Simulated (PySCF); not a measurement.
# Timings for C4H8O: ωB97X-D and PBE0

C4H8O (SMILES C=CCOC) has 13 atoms, and is taken here as neutral and with spin multiplicity 1. A TDDFT calculation at the PBE0/def2-SVPD level (167 basis functions) took 18 s in PySCF, on 1 thread of an Arm Neoverse V2. Every run below took under a minute.

Neighbour distances: C–O 1.40 to 1.41 Å, C–C 1.32 to 1.50 Å, C–H 1.08 to 1.10 Å. TDDFT calculations with polarisability, run with PySCF 2.14.0 (with in-house routines). Settings: density fitting. Each run used 1 thread of an Arm Neoverse V2.

| Method | Basis | Lowest singlet excitation (eV) | HOMO–LUMO gap (eV) | Wall time | Notes |
| --- | --- | --- | --- | --- | --- |
| PBE0 | def2-SVPD (167 functions) | 6.17 | 7.52 | 18 s | 6 singlets and 2 triplets; also fields on a grid |
| ωB97X-D | aug-pcSseg-1 (202 functions) | 6.68 | 10.49 | 19 s | 3 singlets; Tamm–Dancoff; continuum solvent, methanol |

No cost ratio is given, since the runs differ in settings.

Each time is the wall time of a single run on a host shared with other jobs, which makes it rough. The results hold for the settings shown, and need not be converged.
